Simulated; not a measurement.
# What PBE and RPA@PBE cost for B10Bi

B10Bi has 11 atoms, and is taken here with a charge of −1 and with spin multiplicity 1. A run at the RPA@PBE/def2-SVPD level (232 basis functions) needed 20 s, on 4 threads of an Arm Neoverse V1, building on an earlier run.

Neighbour distances: B–Bi 2.25 to 2.30 Å, B–B 1.58 to 1.94 Å. Single points, run with an electronic-structure code. Settings: no search from other starts; core potential; started from an earlier run. Each run used 4 threads of an Arm Neoverse V1.

| Method | Basis | Energy (hartree) | Correlation energy (hartree) | HOMO–LUMO gap (eV) | Wall time | Notes |
| --- | --- | --- | --- | --- | --- | --- |
| LDA | def2-TZVPD (426 functions) | −460.17353 | – | 0.60 | 8.5 s |  |
| PBE-D4 | def2-TZVPD (426 functions) | −462.81446 | – | 0.61 | 17 s | also forces |
| B97M-V | def2-TZVPD (426 functions) | −463.28557 | – | 0.67 | 42 s |  |
| r²SCAN-D4 | def2-TZVPD (426 functions) | −463.09458 | – | 0.73 | 22 s |  |
| PBE0-D4 | def2-TZVPD (426 functions) | −462.80976 | – | 1.75 | 41 s |  |
| r²SCANh-D4 | def2-TZVPD (426 functions) | −463.05837 | – | 1.17 | 35 s |  |
| MP2 | def2-SVPD (232 functions) | −461.01447 | −1.04438 | – | 10 s | 14 frozen orbitals |
| RPA@PBE | def2-SVPD (232 functions) | −461.48289 | −1.59385 | – | 20 s | 14 frozen orbitals |

No ratio to PBE-D4/def2-TZVPD is drawn for the higher levels, since the runs differ in settings.

The RPA@PBE/def2-SVPD run was launched with `dft run in.yaml --threads 4 --pin off --events-out ev --progress --plain --max-ram 4787MiB`.

Times are wall-clock times, each measured once on a host shared with other jobs, which makes it rough. The times of the program are those of a development build of December 2026. The results hold for the settings shown, and need not be converged.
